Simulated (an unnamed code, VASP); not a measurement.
# LiZn15S16: results and run times by method

The system is a supercell of composition LiZn15S16 with a charge of −1 per cell.

Cell: 32 atoms, edges of 9.429 Å, angles of 109.5°, 20.16 Å³ per atom. Single points with forces, computed with the unnamed code. Settings: a 1×1×1 shifted k mesh; no spin polarisation. Hardware for each run: 8 threads of an Intel Xeon Platinum 8375C (Ice Lake).

| Method | Basis | Gap (eV) | Largest force (eV/Å) | Wall time |
| --- | --- | --- | --- | --- |
| LDA | PAW (an earlier set), 420 eV | 3.51 | 0.233 | 4.2 s |
| PBE | PAW (an earlier set), 550 eV | 3.73 | 0.028 | 5.8 s |
| r²SCAN | PAW (an earlier set), 500 eV | 4.25 | 0.134 | 8.3 s |

No ratio to PBE is drawn for r²SCAN, since the runs differ in settings.

Cell: 32 atoms, edges of 9.429 Å, angles of 109.5°, 20.16 Å³ per atom. Its atoms' positions may differ from those above. Single points with forces and stress, computed with VASP 6.6.1. Settings: plane waves to 650 eV with PAW (Li_sv, S, Zn); a 1×1×1 shifted k mesh; no spin polarisation.

| Method | Largest force (eV/Å) | Notes |
| --- | --- | --- |
| PBE | 0.338 | symmetry off |
| PBE0 | 0.401 | PRECFOCK = Fast |

Each step of the PBE0 run was launched with `mpirun -np 4 vasp_std > vasp.out`.

Each time is the wall time of a single run on a shared host, where other jobs can slow it. The unnamed code was a development build of December 2026, and later builds may differ in speed. Gaps lie between the cell's highest filled and lowest empty level on the k mesh. The 1×1×1 mesh is coarse, and a denser one would cost more. Results belong to these settings; their convergence is not shown here.
